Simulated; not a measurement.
# CH6BFGeS at 8 levels of theory: results, times and hardware

CH6BFGeS (SMILES BC[S][GeH2][F]) has 11 atoms, and is taken here as neutral and with spin multiplicity 1. A run at the CCSD(T)/def2-TZVPP level (267 basis functions) finished in 5.1 min, on 4 threads of an Arm Neoverse V2. Every run below took under ten minutes.

Neighbour distances include: Ge–S 2.19 Å, Ge–F 1.75 Å, C–S 1.82 Å, B–C 1.55 Å. Single points, computed with an electronic-structure code. Hardware for each run: 4 threads of an Arm Neoverse V2.

| Method | Basis | Energy (hartree) | Correlation energy (hartree) | HOMO–LUMO gap (eV) | Dipole (D) | Wall time | Notes |
| --- | --- | --- | --- | --- | --- | --- | --- |
| PBE-D4 | def2-TZVPP (267 functions) | −2641.03384 | – | 3.28 | 1.74 | 3.0 s | also forces |
| r²SCAN-D4 | def2-TZVPP (267 functions) | −2641.59619 | – | 3.96 | 1.82 | 6.0 s | also forces |
| B3LYP-D4 | def2-TZVPP (267 functions) | −2641.80364 | – | 5.06 | 1.84 | 6.0 s | also forces |
| PBE0-D4 | def2-TZVPP (267 functions) | −2641.13715 | – | 5.54 | – | 3.9 s |  |
| ωB97X-V | def2-TZVPP (267 functions) | −2641.41695 | – | 10.14 | – | 9.5 s |  |
| B2PLYP | def2-TZVPP (267 functions) | −2641.10016 | – | – | – | 7.0 s | 17 frozen orbitals |
| MP2 | def2-QZVPP (510 functions) | −2639.83805 | −1.27419 | – | – | 29 s | 17 frozen orbitals |
| CCSD(T) | def2-TZVPP (267 functions) | −2639.53675 | −1.03434 | – | – | 5.1 min | 17 frozen orbitals |

With matching settings and hardware, r²SCAN-D4/def2-TZVPP took about 2.0 times as long as PBE-D4/def2-TZVPP, and B3LYP-D4/def2-TZVPP about 2.0 times. No ratio to PBE-D4/def2-TZVPP is drawn for the other higher levels, since the runs differ in settings.

The CCSD(T)/def2-TZVPP run was launched with `dft run in.yaml --threads 4 --pin off --events-out ev --progress --plain --max-ram 10444MiB`.

Times are wall-clock times, each measured once on a shared host, where other jobs can slow it. The times of the program are those of a development build of December 2026. Unless noted, its times include a search for a lower state from other starts. Results belong to these settings; their convergence is not shown here.
